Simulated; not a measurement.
Ge2H4O6: results and run times by method

Ge2H4O6 has 12 atoms, and is taken here as neutral and with spin multiplicity 1. A run at the CCSD(T)/def2-SVP level (168 basis functions) finished in 1.9 min, on 4 threads of an Arm Neoverse V1, building on an earlier run.

Neighbour distances: Ge–O 1.75 to 2.19 Å, O–O 1.47 to 1.50 Å, Ge–H 1.52 Å, O–H 0.97 to 0.99 Å. Single points, run with an electronic-structure code. Settings: no search from other starts; started from an earlier run. Each one ran with 4 threads of an Arm Neoverse V1.

Method     Basis                      Energy (hartree)  Correlation energy (hartree)  HOMO–LUMO gap (eV)  Dipole (D)  Wall time  Notes
BLYP-D4    def2-TZVP (306 functions)  −4607.99370       –                             3.64                –           4.4 s
PBE-D4     def2-TZVP (306 functions)  −4606.82786       –                             3.64                0.69        5.5 s      also forces
B97M-V     def2-TZVP (306 functions)  −4606.97404       –                             4.35                –           16 s
r²SCAN-D4  def2-TZVP (306 functions)  −4607.66531       –                             4.17                –           8.5 s
PBE0-D4    def2-TZVP (306 functions)  −4606.89419       –                             6.17                –           12 s
CCSD(T)    def2-SVP (168 functions)   −4602.85399       −1.63358                      –                   –           1.9 min    24 frozen orbitals

No ratio to PBE-D4/def2-TZVP is drawn for the higher levels, since the runs differ in settings.

The CCSD(T)/def2-SVP run was launched with:
    dft run in.yaml --threads 4 --pin off --events-out ev --progress --plain --max-ram 4787MiB

Times are wall-clock times, each measured once on a host shared with other jobs, which makes it rough. The times of the program are those of a development build of December 2026. Results belong to these settings; their convergence is not shown here.
